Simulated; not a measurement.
# Timings for CH5NS: HF and r²SCAN

CH5NS (SMILES C=N.S) has 8 atoms, and is taken here as neutral and with spin multiplicity 1. A run at the r²SCAN-D4/def2-SVP level (71 basis functions) needed 0.78 s, on 2 threads of an Arm Neoverse V2. Every run below took under ten seconds.

Neighbour distances: C–N 1.25 Å, S–H 1.33 to 1.34 Å, N–H 1.02 Å, C–H 1.08 to 1.09 Å. No bond of normal length joins CH3N and H2S, which come within 1.92 Å. Single points, run with an electronic-structure code. Each one ran with 2 threads of an Arm Neoverse V2.

| Method | Basis | Energy (hartree) | Wall time | Notes |
| --- | --- | --- | --- | --- |
| r²SCAN-D4 | def2-SVP (71 functions) | −493.73511 | 0.78 s | no search from other starts |
| HF | STO-3G (24 functions) | −487.13087 | 0.06 s |  |

No ratio is drawn from the two times, since the runs differ in settings.

The r²SCAN-D4/def2-SVP run was launched with `dft run input.yaml --threads 2 --pin off --max-ram 4350MiB --events-out events.jsonl --progress --plain --runs-dir runs`.

Times are wall-clock times, each measured once on a shared host, where other jobs can slow it. The program was a development build of December 2026, and later builds may differ in speed. Unless noted, its times include a search for a lower state from other starts. Results belong to these settings; their convergence is not shown here.
